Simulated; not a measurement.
# SrBeBr4 at 2 levels of theory: results, times and hardware

The system is a crystal of composition SrBeBr4. A relaxation of cell and atoms at the r²SCAN+rVV10 level (6 atoms, 4×4×4 k mesh) took 2.8 min, on 2 threads of an Arm Neoverse V1. Every run below took under five minutes.

Starting cell: 6 atoms, space group I-4, edges of 6.230 Å, angles of 108.9°, 108.9° and 110.7°, 31.02 Å³ per atom. Relaxation of cell and atoms, run with an electronic-structure code. Further output: fields on a grid. Settings: plane waves to 500 eV with PAW; a 4×4×4 k mesh; no spin polarisation. r²SCAN+rVV10 took 2.8 min on 2 threads of an Arm Neoverse V1. Result: relaxed volume 28.71 Å³/atom, gap 4.55 eV.

Starting cell: 6 atoms, space group I-4, edges of 6.673 Å, angles of 123.8°, 123.8° and 83.5°, 32.76 Å³ per atom. Relaxation of cell and atoms, run with an electronic-structure code. Settings: plane waves to 420 eV with PAW; a 6×6×6 k mesh; no spin polarisation. PBEsol took 2.5 min on 2 threads of an Arm Neoverse V1. Result: relaxed volume 31.02 Å³/atom, gap 4.00 eV.

The r²SCAN+rVV10 run was launched with `dft run input.yaml --threads 2 --pin off --max-ram 2211MiB --backend cpu --events-out ev --progress --plain --runs-dir out`.

Times are wall-clock times, each measured once on a shared host, where other jobs can slow it. The times of the program are those of a development build of December 2026. Gaps are read on the k mesh, which can miss the band edges. The results hold for the settings shown, and need not be converged.
